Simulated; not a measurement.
Hg5In2Te8: results and run times by method

The system is a crystal of composition Hg5In2Te8. A run at the HSE06 level (15 atoms, 2×2×2 k mesh) took 3.0 min, on one NVIDIA H100 GPU and 2 threads of an AMD EPYC 7R13 (Zen 3).

Cell: 15 atoms, space group I-4m2, edges of 9.096 Å, angles of 119.6°, 119.6° and 90.7°, 35.68 Å³ per atom. Single points with forces, stress and bands on a path, computed with an electronic-structure code. Settings: no spin polarisation. Hardware for each run: one NVIDIA H100 GPU and 2 threads of an AMD EPYC 7R13 (Zen 3).

Method  Basis        k mesh  Gap (eV)  Pressure (GPa)  Largest force (eV/Å)  Wall time  Notes
PBE     PAW, 420 eV  4×4×4   0.07      1.3             0.203                 31 s
r²SCAN  PAW, 500 eV  4×4×4   0.40      0.0             0.004                 27 s       also fields on a grid
HSE06   PAW, 420 eV  2×2×2   0.76      0.1             0.137                 3.0 min

No ratio to PBE is drawn for r²SCAN or HSE06, since the runs differ in settings.

Starting cell: 15 atoms, space group I-4m2, edges of 9.201 Å, angles of 119.6°, 119.6° and 90.6°, 36.92 Å³ per atom. Relaxation of cell and atoms, run with an electronic-structure code. Settings: plane waves to 500 eV with PAW; a 4×4×4 k mesh; no spin polarisation. r²SCAN took 59 s on one NVIDIA H100 GPU and 2 threads of an AMD EPYC 7R13 (Zen 3). Result: relaxed volume 35.68 Å³/atom, gap 0.40 eV.

Times are wall-clock times, each measured once on a host shared with other jobs, which makes it rough. Other jobs may have used the GPU too. The program was a development build of December 2026, and later builds may differ in speed. Gaps are read on the k mesh, which can miss the band edges. The results hold for the settings shown, and need not be converged.
